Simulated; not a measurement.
# Timings for Cs8Sn9I23: r²SCAN and HSE06

The system is a supercell of composition Cs8Sn9I23 with a charge of −2 per cell. A run at the HSE06 level (40 atoms, 1×1×1 shifted k mesh) needed 60 s, on one NVIDIA GB200 GPU and 8 threads of an Arm Neoverse V2.

Cell: 40 atoms, edges of 12.314 Å, angles of 90°, 46.69 Å³ per atom. Single points with forces, populations and analysis of states, run with an electronic-structure code. Settings: a 1×1×1 shifted k mesh; spin-polarised; symmetry off. Each run used one NVIDIA GB200 GPU and 8 threads of an Arm Neoverse V2.
- r²SCAN (plane waves to 500 eV with PAW): 9.0 s; gap 0.45 eV, largest force 0.185 eV/Å, net moment 1.00 μB
- HSE06 (plane waves to 420 eV with PAW): 60 s; largest force 0.124 eV/Å

No ratio is drawn from the two times, since the runs differ in settings. At one k point in this cell, the results of HSE06 may be off.

The HSE06 run was launched with `dft run in.yaml --threads 8 --pin off --max-ram 118750MiB --runs-dir r --events-out ev --progress --plain --backend cuda --devices 0, --max-vram 170GiB`.

Times are wall-clock times, each measured once on a shared host, where other jobs can slow it. Other jobs may have used the GPU too. The program was a development build of December 2026, and later builds may differ in speed. With spin, its times can include a search for a lower state. Gaps lie between the cell's highest filled and lowest empty level on the k mesh. The results hold for the settings shown, and need not be converged.
